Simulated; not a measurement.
# The cost of calculations on BeZr30O64

The system is a supercell of composition BeZr30O64 with a charge of −4 per cell. A run at the HSE06 level (95 atoms, 1×1×1 k mesh) finished in 2.9 min, on 8 threads of an Intel Xeon Platinum 8488C (Sapphire Rapids). Every run below took under five minutes.

Cell: 95 atoms, edges of 10.241, 10.241 and 10.568 Å, angles of 90°, 11.67 Å³ per atom. Single points with forces, computed with an electronic-structure code. Settings: no spin polarisation. Each run used 8 threads of an Intel Xeon Platinum 8488C (Sapphire Rapids).
- PBE (plane waves to 420 eV with PAW (an earlier set); 1×1×1 shifted mesh): 20 s; gap 3.83 eV, largest force 0.044 eV/Å
- r²SCAN (plane waves to 500 eV with PAW (an earlier set); 1×1×1 mesh): 18 s; gap 4.26 eV, largest force 0.279 eV/Å
- HSE06 (plane waves to 420 eV with PAW (an earlier set); 1×1×1 mesh): 2.9 min; gap 5.41 eV, largest force 0.954 eV/Å

No ratio to PBE is drawn for r²SCAN or HSE06, since the runs differ in settings.

The HSE06 run was launched with `dft run input.yaml --threads 8 --pin off --max-ram 19783MiB --backend cpu --events-out ev --progress --plain --runs-dir out`.

Each time is the wall time of a single run on a shared host, where other jobs can slow it. The program was a development build of December 2026, and later builds may differ in speed. Gaps lie between the cell's highest filled and lowest empty level on the k mesh. The results hold for the settings shown, and need not be converged.
